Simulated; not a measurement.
HgZnSe2: results and run times by method

The system is a crystal of composition HgZnSe2. A run at the HSE06 level (4 atoms, 6×6×6 k mesh) finished in 6.2 min, on 4 threads of an AMD EPYC 9R45 (Zen 5). Every run below took under ten minutes.

Cell: 4 atoms, space group R3m, edges of 7.301 Å, angles of 33.2°, 25.97 Å³ per atom. Single points with bands on a path, computed with an electronic-structure code. Settings: no spin polarisation.

Method  Basis        k mesh  Gap (eV)  Pressure (GPa)  Largest force (eV/Å)  Wall time  Hardware                          Notes
PBE     PAW, 420 eV  8×8×8   none      2.0             0.036                 38 s       2 threads, Arm Neoverse N1        also forces and stress
r²SCAN  PAW, 500 eV  8×8×8   0.23      0.0             0.003                 93 s       2 threads, Arm Neoverse N1        also forces, stress and fields on a grid
HSE06   PAW, 420 eV  6×6×6   0.72      –               –                     6.2 min    4 threads, AMD EPYC 9R45 (Zen 5)  also Wannier functions

No ratio to PBE is drawn for r²SCAN or HSE06, since the runs differ in hardware or settings.

Starting cell: 4 atoms, space group R3m, edges of 7.399 Å, angles of 33.4°, 27.29 Å³ per atom. Relaxations at fixed volume, computed with an electronic-structure code. Settings: a 6×6×6 k mesh; no spin polarisation. Each one ran with 4 threads of an Arm Neoverse V1.

Method     Basis        Gap (eV)  Wall time
revPBE-D4  PAW, 420 eV  none      14 s
r²SCAN-D4  PAW, 500 eV  0.13      27 s

No cost ratio is given, since the runs differ in settings.

The HSE06 run was launched with:
    dft run input.yaml --threads 4 --pin off --max-ram 3686MiB --backend cpu --events-out ev --progress --plain --runs-dir out

Each time is the wall time of a single run on a host shared with other jobs, which makes it rough. The times of the program are those of a development build of December 2026. Gaps are read on the k mesh, which can miss the band edges. The results hold for the settings shown, and need not be converged.
